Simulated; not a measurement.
# Timings for LiAsH2: PBE, CCSD(T) and more

LiAsH2 has 4 atoms, and is taken here as neutral and with spin multiplicity 3, which need not be its ground state. A run at the CCSD(T)/def2-QZVPP level (184 basis functions) needed 7.0 min, on 1 thread of an Arm Neoverse V2.

Neighbour distances: As–H 1.52 to 1.53 Å. No bond of normal length joins AsH2 and Li, which come within 3.37 Å. Single points, run with an electronic-structure code. Settings: def2-QZVPP (184 functions). Each run used 1 thread of an Arm Neoverse V2.

| Method | Energy (hartree) | Correlation energy (hartree) | Wall time | Notes |
| --- | --- | --- | --- | --- |
| BLYP | −2244.61793 | – | 6.5 s | unrestricted |
| PBE | −2244.21019 | – | 6.5 s | unrestricted |
| B97M-V | −2244.18044 | – | 27 s | unrestricted |
| r²SCAN | −2244.55688 | – | 13 s | unrestricted |
| HF | −2242.81775 | – | 4.7 s | unrestricted |
| B3LYP | −2244.62740 | – | 8.5 s | unrestricted |
| PBE0 | −2244.27940 | – | 7.5 s | unrestricted |
| ωB97M-V | −2244.42287 | – | 25 s | unrestricted |
| B2PLYP | −2244.13983 | – | 14 s | 15 frozen orbitals; unrestricted |
| CCSD(T) | −2242.98486 | −0.17184 | 7.0 min | 15 frozen orbitals; restricted open-shell |

No ratio to PBE is drawn for the higher levels, because of different settings or searches for a lower state.

The CCSD(T) run was launched with `dft run in.yaml --threads 1 --pin off --events-out ev --progress --plain --max-ram 2393MiB`.

Each time is the wall time of a single run on a host shared with other jobs, which makes it rough. The program was a development build of December 2026, and later builds may differ in speed. Unless noted, its times include a search for a lower state from other starts. Results belong to these settings; their convergence is not shown here.
